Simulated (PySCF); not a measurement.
# Timings for C15H11BrClNO: PBE, B3LYP and more

C15H11BrClNO (SMILES O=C(C=Cc1ccccc1)Nc1ccc(Br)cc1Cl) has 30 atoms, and is taken here as neutral and with spin multiplicity 1. An NMR calculation at the B3LYP/pcSseg-1 level (409 basis functions) needed 6.4 min in PySCF, on 1 thread of an AMD EPYC 9R14 (Zen 4). Every run below took under ten minutes.

Neighbour distances include: C–Br 1.90 Å, C–Cl 1.74 Å, C–O 1.21 Å, C–N 1.38 Å. NMR calculations, run with PySCF 2.14.0 (with in-house routines). Settings: pcSseg-1 (409 functions); density fitting. Each one ran with 1 thread of an AMD EPYC 9R14 (Zen 4).
- PBE: 7.2 min; mean C shielding 47.2 ppm, mean H shielding 23.87 ppm, HOMO–LUMO gap 2.71 eV
- B3LYP: 6.4 min; mean C shielding 43.3 ppm, mean H shielding 24.07 ppm, HOMO–LUMO gap 4.06 eV
- PBE0: 6.5 min; mean C shielding 49.2 ppm, mean H shielding 23.82 ppm, HOMO–LUMO gap 4.42 eV

No ratio to PBE is drawn for B3LYP or PBE0, because of possibly different loads on the hosts. A busy host probably lengthened the runs of PBE, B3LYP and PBE0.

Each time is the wall time of a single run on a shared host, where other jobs can slow it. The results hold for the settings shown, and need not be converged.
